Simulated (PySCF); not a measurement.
# ErNH6 at 2 levels of theory: results, times and hardware

ErNH6 has 8 atoms, and is taken here as neutral and with spin multiplicity 1. A run at the TPSS level (77 basis functions) needed 17 s in PySCF, on 2 threads of an Intel Xeon at 2.5 GHz (Skylake/Cascade Lake), building on an earlier run. Every run below took under a minute.

Neighbour distances: Er–N 2.45 Å, Er–H 2.01 Å, N–H 1.02 Å. Single points with forces, computed with PySCF 2.14.0. Settings: Er lcecp-1-SVP with ECP57, H def2-SVP, N def2-SVP (77 functions); density fitting; 11 f electrons in the core, outside the multiplicity; started from an earlier run. Each one ran with 2 threads of an Intel Xeon at 2.5 GHz (Skylake/Cascade Lake).

| Method | Energy (hartree) | HOMO–LUMO gap (eV) | Dipole (D) | Wall time |
| --- | --- | --- | --- | --- |
| TPSS | −96.53357 | 4.31 | 5.46 | 17 s |
| HF | −95.68761 | 11.27 | 5.55 | 3.4 s |

No cost ratio is given, because of a start from an earlier run.

The TPSS run was launched with `OMP_NUM_THREADS=2 python run.py`.

Times are wall-clock times, each measured once on a host shared with other jobs, which makes it rough. The results hold for the settings shown, and need not be converged.
